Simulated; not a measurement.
# C3H4FGeNS: results and run times by method

C3H4FGeNS (SMILES Fc1cn[c]([GeH3])s1) has 11 atoms, and is taken here as neutral and with spin multiplicity 1. A run at the CCSD(T)/def2-SVP level (140 basis functions) took 81 s, on 2 threads of an Intel Xeon at 2.5 GHz (Skylake/Cascade Lake).

Neighbour distances include: Ge–C 1.95 Å, C–S 1.73 to 1.75 Å, C–F 1.31 Å, C–N 1.30 to 1.36 Å. Single points, run with an electronic-structure code. Hardware for each run: 2 threads of an Intel Xeon at 2.5 GHz (Skylake/Cascade Lake).
- MP2 (def2-TZVPP, 301 functions; 19 frozen orbitals): 37 s; energy −2744.13638 hartree, correlation energy −1.34765 hartree
- CCSD(T) (def2-SVP, 140 functions; 19 frozen orbitals): 81 s; energy −2743.23286 hartree, correlation energy −1.16835 hartree

No ratio is drawn from the two times, since the runs differ in settings.

Another geometry was used too. Neighbour distances include: Ge–C 1.93 Å, C–S 1.73 to 1.75 Å, C–F 1.33 Å, C–N 1.29 to 1.35 Å. Single point, run with an electronic-structure code. Settings: def2-SVP (140 functions); no search from other starts. r²SCAN-D4 took 8.8 s on 2 threads of an Intel Xeon at 2.5 GHz (Skylake/Cascade Lake). Result: energy −2745.72014 hartree, HOMO–LUMO gap 4.61 eV.

The CCSD(T)/def2-SVP run was launched with `dft run input.yaml --threads 2 --pin off --max-ram 5220MiB --events-out events.jsonl --progress --plain --runs-dir runs`.

Times are wall-clock times, each measured once on a host shared with other jobs, which makes it rough. The times of the program are those of a development build of December 2026. Unless noted, its times include a search for a lower state from other starts. Results belong to these settings; their convergence is not shown here.
